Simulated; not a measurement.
Timings for C10H10Ru: PBE, PBE0 and more

C10H10Ru has 21 atoms, and is taken here with a charge of +2 and with spin multiplicity 1. A run at the PBE0-D4/def2-TZVP level (410 basis functions) needed 1.8 min, on 4 threads of an Intel Xeon at 2.6 GHz.

Neighbour distances: Ru–C 2.19 to 2.27 Å, C–C 1.43 to 1.44 Å, C–H 1.09 Å. Single points, computed with an electronic-structure code. Settings: def2-TZVP (410 functions); no search from other starts; core potential. Each run used 4 threads of an Intel Xeon at 2.6 GHz.

Method     Energy (hartree)  HOMO–LUMO gap (eV)  Wall time  Notes
PBE-D4     −480.97404        –                   22 s       started from an earlier run
r²SCAN-D4  −481.24281        –                   38 s       started from an earlier run
PBE0-D4    −480.95266        1.48                1.8 min

No ratio to PBE-D4 is drawn for r²SCAN-D4 or PBE0-D4, because of different settings or a start from an earlier run.

The PBE0-D4 run was launched with:
    dft run in.yaml --threads 4 --pin off --events-out ev --progress --plain --max-ram 6963MiB

Each time is the wall time of a single run on a host shared with other jobs, which makes it rough. The program was a development build of December 2026, and later builds may differ in speed. The results hold for the settings shown, and need not be converged.
